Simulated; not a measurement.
# The cost of calculations on CBOP

CBOP (SMILES O=[C+][B-]#P) has 4 atoms, and is taken here as neutral and with spin multiplicity 1. A run at the CCSD(T)/def2-TZVPP level (135 basis functions) took 23 s, on 1 thread of an Intel Xeon at 2.5 GHz (Skylake/Cascade Lake). Every run below took under a minute.

Neighbour distances: B–P 1.67 Å, C–O 1.14 Å, B–C 1.45 Å. Single points, run with an electronic-structure code. Hardware for each run: 1 thread of an Intel Xeon at 2.5 GHz (Skylake/Cascade Lake).

| Method | Basis | Energy (hartree) | Correlation energy (hartree) | HOMO–LUMO gap (eV) | Dipole (D) | Wall time | Notes |
| --- | --- | --- | --- | --- | --- | --- | --- |
| PBE0 | def2-TZVPD (157 functions) | −479.23981 | – | 3.99 | 1.12 | 7.5 s | also forces |
| CCSD(T) | def2-TZVPP (135 functions) | −478.79782 | −0.66526 | – | – | 23 s | 8 frozen orbitals |

No cost ratio is given, since the runs differ in settings.

Another geometry was used too. Neighbour distances: B–P 1.68 Å, C–O 1.16 Å, B–C 1.41 Å. Single point, run with an electronic-structure code. Settings: def2-SVP (60 functions); no search from other starts. r²SCAN-D4 took 2.0 s on 1 thread of an Intel Xeon at 2.5 GHz (Skylake/Cascade Lake). Result: energy −479.16211 hartree.

The CCSD(T)/def2-TZVPP run was launched with `dft run input.yaml --threads 1 --pin off --max-ram 2610MiB --events-out events.jsonl --progress --plain --runs-dir runs`.

Times are wall-clock times, each measured once on a host shared with other jobs, which makes it rough. The times of the program are those of a development build of December 2026. Unless noted, its times include a search for a lower state from other starts. The results hold for the settings shown, and need not be converged.
